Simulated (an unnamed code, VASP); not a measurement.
# The cost of calculations on ZrSn2O4

The system is a crystal of composition ZrSn2O4. A relaxation of cell and atoms at the r²SCAN+rVV10 level (7 atoms, 6×6×6 k mesh) needed 21 s in the unnamed code, on 4 threads of an Arm Neoverse V1.

Starting cell: 7 atoms, space group I4/mmm, edges of 4.897 Å, angles of 110.1°, 110.1° and 108.2°, 12.91 Å³ per atom. Relaxation of cell and atoms, run with the unnamed code. Further output: fields on a grid. Settings: plane waves to 500 eV with PAW; a 6×6×6 k mesh; no spin polarisation. r²SCAN+rVV10 took 21 s on 4 threads of an Arm Neoverse V1. Result: relaxed volume 12.92 Å³/atom, no gap.

The cell is the same as at the start above. Single point with forces and stress, run with VASP 6.6.1. Settings: plane waves to 600 eV with PAW (O, Sn_d, Zr_sv); a 6×6×6 k mesh; no spin polarisation; PBEsol. Result: no gap, pressure 0.1 GPa.

The r²SCAN+rVV10 run was launched with `dft run input.yaml --threads 4 --pin off --max-ram 4608MiB --backend cpu --events-out ev --progress --plain --runs-dir out`.

Each time is the wall time of a single run on a shared host, where other jobs can slow it. The unnamed code was a development build of December 2026, and later builds may differ in speed. The results hold for the settings shown, and need not be converged.
